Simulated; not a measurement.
# C3H10AlF: results and run times by method

C3H10AlF has 15 atoms, and is taken here as neutral and with spin multiplicity 1. A run at the CCSD(T)/def2-TZVPP level (306 basis functions) finished in 3.5 min, on 8 threads of an Arm Neoverse V1. Every run below took under five minutes.

Neighbour distances: Al–F 1.66 Å, Al–C 1.94 to 1.95 Å, C–H 1.09 to 1.10 Å. No bond of normal length joins C2H6AlF and CH4, which come within 2.52 Å. Single points, run with an electronic-structure code. Each run used 8 threads of an Arm Neoverse V1.

| Method | Basis | Energy (hartree) | Correlation energy (hartree) | HOMO–LUMO gap (eV) | Wall time | Notes |
| --- | --- | --- | --- | --- | --- | --- |
| BLYP-D4 | def2-TZVPP (306 functions) | −462.74241 | – | – | 1.6 s |  |
| PBE-D4 | def2-TZVPP (306 functions) | −462.39906 | – | – | 1.6 s |  |
| B97M-V | def2-TZVPP (306 functions) | −462.71977 | – | – | 6.0 s |  |
| r²SCAN-D4 | def2-TZVPP (306 functions) | −462.66526 | – | – | 3.0 s |  |
| HF | STO-3G (39 functions) | −455.16451 | – | – | 0.10 s |  |
| B3LYP-D4 | def2-TZVPP (306 functions) | −462.86233 | – | – | 2.0 s |  |
| PBE0-D4 | def2-TZVPP (306 functions) | −462.44897 | – | 8.00 | 2.4 s |  |
| ωB97M-V | def2-TZVPP (306 functions) | −462.68169 | – | – | 6.5 s |  |
| B2PLYP | def2-TZVPP (306 functions) | −462.51940 | – | – | 4.1 s | 9 frozen orbitals |
| MP2 | def2-QZVPP (598 functions) | −461.95567 | −0.95903 | – | 20 s | 9 frozen orbitals |
| RPA@PBE | def2-TZVPP (306 functions) | −462.42273 | −1.49752 | – | 4.5 s | 9 frozen orbitals |
| CCSD(T) | def2-TZVPP (306 functions) | −461.95618 | −0.97795 | – | 3.5 min | 9 frozen orbitals |

With matching settings and hardware, B2PLYP/def2-TZVPP took about 2.7 times as long as PBE-D4/def2-TZVPP, RPA@PBE/def2-TZVPP about 2.9 times and CCSD(T)/def2-TZVPP about 140 times. No ratio to PBE-D4/def2-TZVPP is drawn for MP2/def2-QZVPP, since the runs differ in settings.

The CCSD(T)/def2-TZVPP run was launched with `dft run in.yaml --threads 8 --pin off --events-out ev --progress --plain --max-ram 19148MiB`.

Times are wall-clock times, each measured once on a shared host, where other jobs can slow it. The program was a development build of December 2026, and later builds may differ in speed. Unless noted, its times include a search for a lower state from other starts. Results belong to these settings; their convergence is not shown here.
